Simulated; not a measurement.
# C2H5Mg at 2 levels of theory: results, times and hardware

C2H5Mg (SMILES C=[CH][MgH2-]) has 8 atoms, and is taken here with a charge of −1 and with spin multiplicity 3, which need not be its ground state. A run at the PBE0/def2-TZVPD level (154 basis functions) finished in 10 s, on 2 threads of an Arm Neoverse V2.

Neighbour distances: Mg–C 2.18 Å, C–C 1.35 Å, Mg–H 1.81 Å, C–H 1.10 to 1.11 Å. Single point, computed with an electronic-structure code. Settings: def2-TZVPD (154 functions); unrestricted. PBE0 took 10 s on 2 threads of an Arm Neoverse V2. Result: energy −278.93901 hartree.

Another geometry was used too. Neighbour distances: Mg–C 2.17 Å, C–C 1.32 Å, Mg–H 1.78 Å, C–H 1.09 to 1.11 Å. Single point, computed with an electronic-structure code. Settings: def2-SVPD (101 functions); unrestricted; no search from other starts. r²SCAN-D4 took 3.9 s on 2 threads of an Arm Neoverse V2. Result: energy −278.91385 hartree.

The PBE0/def2-TZVPD run was launched with `dft run input.yaml --threads 2 --pin off --max-ram 4350MiB --events-out events.jsonl --progress --plain --runs-dir runs`.

Each time is the wall time of a single run on a host shared with other jobs, which makes it rough. The times of the program are those of a development build of December 2026. Unless noted, its times include a search for a lower state from other starts. Results belong to these settings; their convergence is not shown here.
